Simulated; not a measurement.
Timings for Mg15ZnO16: r²SCAN and HSE06

The system is an interface cell of composition Mg15ZnO16. A run at the HSE06 level (32 atoms, 4×4×1 k mesh) needed 14 s, on one NVIDIA GB300 GPU and 8 threads of an Arm Neoverse V2. Every run below took under a minute.

Cell: 32 atoms, edges of 3.016, 3.016 and 33.501 Å, angles of 90°. Single points with forces, populations and analysis of states, computed with an electronic-structure code. Settings: a 4×4×1 k mesh; no spin polarisation. Each one ran with one NVIDIA GB300 GPU and 8 threads of an Arm Neoverse V2.

Method  Basis        Gap (eV)  Largest force (eV/Å)  Wall time
r²SCAN  PAW, 500 eV  3.65      0.038                 2.9 s
HSE06   PAW, 420 eV  4.80      0.075                 14 s

No cost ratio is given, since the runs differ in settings.

The HSE06 run was launched with:
    dft run in.yaml --threads 8 --pin off --max-ram 76000MiB --runs-dir r --events-out ev --progress --plain --backend cuda --devices 0,

Each time is the wall time of a single run on a shared host, where other jobs can slow it. Other jobs may have used the GPU too. The times of the program are those of a development build of December 2026. Gaps lie between the cell's highest filled and lowest empty level on the k mesh. Results belong to these settings; their convergence is not shown here.
